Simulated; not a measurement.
How long does r²SCAN take for CHBrSn?

CHBrSn has 4 atoms, and is taken here as neutral and with spin multiplicity 1. A run at the r²SCAN-D4/def2-SVP level (77 basis functions) took 2.0 s, on 1 thread of an Arm Neoverse V2.

Neighbour distances: Sn–Br 2.77 Å, Sn–C 2.02 Å, C–Br 2.05 Å, C–H 1.08 Å. Single points, run with an electronic-structure code. Hardware for each run: 1 thread of an Arm Neoverse V2.

Method     Basis                    Energy (hartree)  Wall time  Notes
r²SCAN-D4  def2-SVP (77 functions)  −2826.79639       2.0 s      no search from other starts; core potential
HF         STO-3G (51 functions)    −8545.82784       0.83 s

No cost ratio is given, since the runs differ in settings.

The r²SCAN-D4/def2-SVP run was launched with:
    dft run input.yaml --threads 1 --pin off --max-ram 2610MiB --events-out events.jsonl --progress --plain --runs-dir runs

Each time is the wall time of a single run on a host shared with other jobs, which makes it rough. The times of the program are those of a development build of December 2026. Unless noted, its times include a search for a lower state from other starts. Results belong to these settings; their convergence is not shown here.
